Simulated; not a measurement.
# SrHfO3: results and run times by method

The system is a crystal of composition SrHfO3. A run at the HSE06 level (20 atoms, 4×2×4 k mesh) needed 2.5 min, on one NVIDIA H100 GPU and 2 threads of an AMD EPYC 7R13 (Zen 3). Every run below took under five minutes.

Cell: 20 atoms, space group Pnma, edges of 5.798, 8.164 and 5.768 Å, angles of 90°, 13.65 Å³ per atom. Single points with forces, stress and bands on a path, computed with an electronic-structure code. Settings: no spin polarisation. Each one ran with one NVIDIA H100 GPU and 2 threads of an AMD EPYC 7R13 (Zen 3).
- PBE (plane waves to 420 eV with PAW; 4×4×4 mesh): 15 s; gap 4.23 eV, pressure 3.9 GPa, largest force 0.086 eV/Å
- r²SCAN (plane waves to 500 eV with PAW; 4×4×4 mesh): 6.9 s; gap 4.78 eV, pressure 0.0 GPa, largest force 0.002 eV/Å
- HSE06 (plane waves to 420 eV with PAW; 4×2×4 mesh): 2.5 min; gap 5.85 eV, pressure 0.0 GPa, largest force 0.027 eV/Å
- PBE0 (plane waves to 420 eV with PAW; 4×2×4 mesh): 2.9 min; gap 6.61 eV, pressure 0.0 GPa, largest force 0.029 eV/Å

No ratio to PBE is drawn for r²SCAN, HSE06 or PBE0, since the runs differ in settings.

Starting cell: 20 atoms, space group Pnma, edges of 5.846, 8.223 and 5.804 Å, angles of 90°, 13.95 Å³ per atom. Relaxation of cell and atoms, run with an electronic-structure code. Settings: plane waves to 500 eV with PAW; a 4×4×4 k mesh; no spin polarisation. r²SCAN took 25 s on one NVIDIA H100 GPU and 2 threads of an AMD EPYC 7R13 (Zen 3). Result: relaxed volume 13.65 Å³/atom, gap 4.78 eV.

Each time is the wall time of a single run on a shared host, where other jobs can slow it. Other jobs may have used the GPU too. The times of the program are those of a development build of December 2026. Gaps are read on the k mesh, which can miss the band edges. The results hold for the settings shown, and need not be converged.
